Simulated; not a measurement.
# How long does CCSD(T) take for CFGeSi?

CFGeSi (SMILES F[C]1=[Ge]=[Si]1) has 4 atoms, and is taken here as neutral and with spin multiplicity 2. A run at the CCSD(T)/def2-SVP level (78 basis functions) finished in 11 s, on 1 thread of an Arm Neoverse V2. Every run below took under a minute.

Neighbour distances: Ge–Si 2.45 Å, Ge–C 1.97 Å, Si–C 1.74 Å, C–F 1.31 Å. Single points, run with an electronic-structure code. Settings: unrestricted. Each run used 1 thread of an Arm Neoverse V2.

| Method | Basis | Energy (hartree) | Correlation energy (hartree) | Wall time | Notes |
| --- | --- | --- | --- | --- | --- |
| MP2 | def2-TZVPP (152 functions) | −2502.27857 | −0.71481 | 22 s | 16 frozen orbitals |
| CCSD(T) | def2-SVP (78 functions) | −2501.65545 | −0.62961 | 11 s | 16 frozen orbitals |

No cost ratio is given, since the runs differ in settings.

Another geometry was used too. Neighbour distances: Ge–Si 2.54 Å, Ge–C 1.87 Å, Si–C 1.83 Å, C–F 1.38 Å. Single point, run with an electronic-structure code. Settings: def2-SVP (78 functions); unrestricted; no search from other starts. r²SCAN-D4 took 3.9 s on 1 thread of an Arm Neoverse V2. Result: energy −2503.78287 hartree.

The CCSD(T)/def2-SVP run was launched with `dft run input.yaml --threads 1 --pin off --max-ram 2610MiB --events-out events.jsonl --progress --plain --runs-dir runs`.

Each time is the wall time of a single run on a host shared with other jobs, which makes it rough. The times of the program are those of a development build of December 2026. Unless noted, its times include a search for a lower state from other starts. Results belong to these settings; their convergence is not shown here.
